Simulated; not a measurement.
# What PBE and PBE0 cost for C6H21Al3S3

C6H21Al3S3 has 33 atoms, and is taken here with a charge of +1 and with spin multiplicity 2. A run at the PBE0-D4/def2-SVP level (297 basis functions) needed 61 s, on 4 threads of an Arm Neoverse V1. Every run below took under five minutes.

Neighbour distances: Al–S 2.38 to 2.41 Å, Al–C 1.97 Å, S–H 1.36 Å, C–H 1.11 Å. Single points, computed with an electronic-structure code. Settings: def2-SVP (297 functions); unrestricted; no search from other starts. Hardware for each run: 4 threads of an Arm Neoverse V1.

| Method | Energy (hartree) | Wall time | Notes |
| --- | --- | --- | --- |
| PBE-D4 | −2161.06975 | 21 s | started from an earlier run |
| PBE0-D4 | −2161.28295 | 61 s |  |

No cost ratio is given, since the runs differ in settings.

The PBE0-D4 run was launched with `dft run in.yaml --threads 4 --pin off --events-out ev --progress --plain --max-ram 6963MiB`.

Times are wall-clock times, each measured once on a shared host, where other jobs can slow it. The times of the program are those of a development build of December 2026. The results hold for the settings shown, and need not be converged.
